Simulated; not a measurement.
C2H2N2O at 2 levels of theory: results, times and hardware

C2H2N2O has 7 atoms, and is taken here as neutral and with spin multiplicity 1. A geometry optimisation at the PBE0-D4/def2-SVP level (80 basis functions) finished in 43 s, on 1 thread of an Arm Neoverse N1.

Neighbour distances at the start include: C–O 1.37 to 1.47 Å, C–N 1.25 to 1.44 Å, C–C 1.82 Å, N–H 1.03 Å. Geometry optimisations, run with an electronic-structure code. Settings: def2-SVP (80 functions).

Method        Energy (hartree)  Dipole (D)  Wall time  Hardware
CAM-B3LYP-D4  −261.75943        1.61        20 s       1 thread, Intel Xeon Platinum 8488C (Sapphire Rapids)
PBE0-D4       −261.58520        1.61        43 s       1 thread, Arm Neoverse N1

No cost ratio is given, since the runs differ in hardware.

The PBE0-D4 run was launched with:
    dft run input.yaml --threads 1 --pin off --max-ram 2560MiB --backend cpu --events-out ev --progress --plain --runs-dir out

Times are wall-clock times, each measured once on a host shared with other jobs, which makes it rough. The times of the program are those of a development build of December 2026. Unless noted, its times include a search for a lower state from other starts. The results hold for the settings shown, and need not be converged.
